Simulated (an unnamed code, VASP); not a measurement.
# Cs2PdI6 at 2 levels of theory: results, times and hardware

The system is a crystal of composition Cs2PdI6. A relaxation of cell and atoms at the r²SCAN level (9 atoms, 4×4×4 k mesh) needed 75 min in VASP, with 1 MPI rank on an Intel Xeon (Emerald Rapids).

Starting cell: 9 atoms, space group I4/mmm, edges of 7.864 Å, angles of 110.2°, 110.2° and 108°, 41.57 Å³ per atom. Relaxation of cell and atoms, run with VASP 6.6.1. Settings: plane waves to 600 eV with PAW (Cs_sv, I, Pd); a 4×4×4 k mesh; no spin polarisation. r²SCAN took 75 min with 1 MPI rank on an Intel Xeon (Emerald Rapids). Result: relaxed volume 42.63 Å³/atom, gap 0.70 eV.

The time of r²SCAN includes a first step with PBE, which took 3.6 min.

Starting cell: 9 atoms, space group I4/mmm, edges of 7.959 Å, angles of 110.1°, 110.1° and 108.1°, 43.11 Å³ per atom. Relaxation of cell and atoms, computed with the unnamed code. Settings: plane waves to 420 eV with PAW; a 6×6×6 k mesh; no spin polarisation. PBE result: relaxed volume 44.16 Å³/atom, gap 0.58 eV.

Each step of the r²SCAN run was launched with `mpirun -np 1 vasp_std > vasp.out`.

Each time is the wall time of a single run on a host shared with other jobs, which makes it rough. The unnamed code was a development build of December 2026. Gaps are read on the k mesh, which can miss the band edges. The results hold for the settings shown, and need not be converged.
